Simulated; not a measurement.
# How long does CCSD(T) take for C3H7FO2Si?

C3H7FO2Si (SMILES C=C(OC)O[SiH2]F) has 14 atoms, and is taken here as neutral and with spin multiplicity 1. A run at the CCSD(T)/def2-SVP level (137 basis functions) took 27 s, on 4 threads of an Arm Neoverse V1. Every run below took under a minute.

Neighbour distances include: Si–F 1.62 Å, Si–O 1.67 Å, C–O 1.35 to 1.41 Å, C–C 1.34 Å. Single points, run with an electronic-structure code. Each one ran with 4 threads of an Arm Neoverse V1.

| Method | Basis | Energy (hartree) | Correlation energy (hartree) | Wall time | Notes |
| --- | --- | --- | --- | --- | --- |
| MP2 | def2-TZVPP (326 functions) | −657.35712 | −1.33069 | 7.8 s | 11 frozen orbitals |
| CCSD(T) | def2-SVP (137 functions) | −656.60374 | −1.13202 | 27 s | 11 frozen orbitals |

No cost ratio is given, since the runs differ in settings.

Another geometry was used too. Neighbour distances include: Si–F 1.60 Å, Si–O 1.63 Å, C–O 1.34 to 1.41 Å, C–C 1.33 Å. Single point, run with an electronic-structure code. Settings: def2-SVP (137 functions); no search from other starts. r²SCAN-D4 took 1.8 s on 4 threads of an Arm Neoverse V1. Result: energy −657.78834 hartree.

The CCSD(T)/def2-SVP run was launched with `dft run input.yaml --threads 4 --pin off --max-ram 7830MiB --events-out events.jsonl --progress --plain --runs-dir runs`.

Times are wall-clock times, each measured once on a host shared with other jobs, which makes it rough. The times of the program are those of a development build of December 2026. Unless noted, its times include a search for a lower state from other starts. The results hold for the settings shown, and need not be converged.
